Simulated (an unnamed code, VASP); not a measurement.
# PBEsol and HSE06 for Cd12Se10S2

The system is an interface cell of composition Cd12Se10S2. A run at the HSE06 level (24 atoms, 3×4×1 k mesh) finished in 22 s in the unnamed code, on one NVIDIA GB200 GPU and 8 threads of an Arm Neoverse V2.

Cell: 24 atoms, edges of 6.711, 4.124 and 23.116 Å, angles of 90°. Single point with forces, populations and analysis of states, run with the unnamed code. Settings: plane waves to 420 eV with PAW; a 3×4×1 k mesh; no spin polarisation. HSE06 took 22 s on one NVIDIA GB200 GPU and 8 threads of an Arm Neoverse V2. Result: gap 1.60 eV, largest force 0.020 eV/Å.

The cell is the same as above. Single point with forces, stress and fields on a grid, run with VASP 6.6.1. Settings: plane waves to 400 eV with PAW (Cd, S, Se); a 4×6×1 k mesh; no spin polarisation; PBEsol. Result: gap 0.51 eV, largest force 0.010 eV/Å.

The HSE06 run was launched with `dft run in.yaml --threads 8 --pin off --max-ram 118750MiB --runs-dir r --events-out ev --progress --plain --backend cuda --devices 0, --max-vram 170GiB`.

Each time is the wall time of a single run on a shared host, where other jobs can slow it. Other jobs may have used the GPU too. The unnamed code was a development build of December 2026, and later builds may differ in speed. Gaps lie between the cell's highest filled and lowest empty level on the k mesh. The results hold for the settings shown, and need not be converged.
